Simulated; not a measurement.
# Cd3GaBSe3 at 2 levels of theory: results, times and hardware

The system is a crystal of composition Cd3GaBSe3. A run at the r²SCAN level (8 atoms, 6×6×6 k mesh) needed 64 s, on 1 thread of an Intel Xeon 6975P-C (Granite Rapids). Every run below took under ten minutes.

Starting cell: 8 atoms, space group C2/m, edges of 6.228, 6.228 and 6.839 Å, angles of 108.2°, 108.2° and 55.4°, 25.55 Å³ per atom. Relaxation of cell and atoms, run with an electronic-structure code. Settings: plane waves to 420 eV with PAW; a 6×6×6 k mesh; no spin polarisation. PBE took 5.2 min on 1 thread of an Intel Xeon 6975P-C (Granite Rapids). Result: relaxed volume 25.87 Å³/atom, no gap.

Another cell: 8 atoms, space group C2/m, edges of 6.415, 6.415 and 6.835 Å, angles of 109.6°, 109.6° and 52.5°, 25.87 Å³ per atom. Single point with forces and stress, run with an electronic-structure code. Settings: plane waves to 500 eV with PAW; a 6×6×6 k mesh; no spin polarisation. r²SCAN took 64 s on 1 thread of an Intel Xeon 6975P-C (Granite Rapids). Result: no gap, pressure −1.2 GPa, largest force 0.377 eV/Å.

The r²SCAN run was launched with `dft run input.yaml --threads 1 --pin off --max-ram 2560MiB --backend cpu --events-out ev --progress --plain --runs-dir out`.

Each time is the wall time of a single run on a shared host, where other jobs can slow it. The times of the program are those of a development build of December 2026. The results hold for the settings shown, and need not be converged.
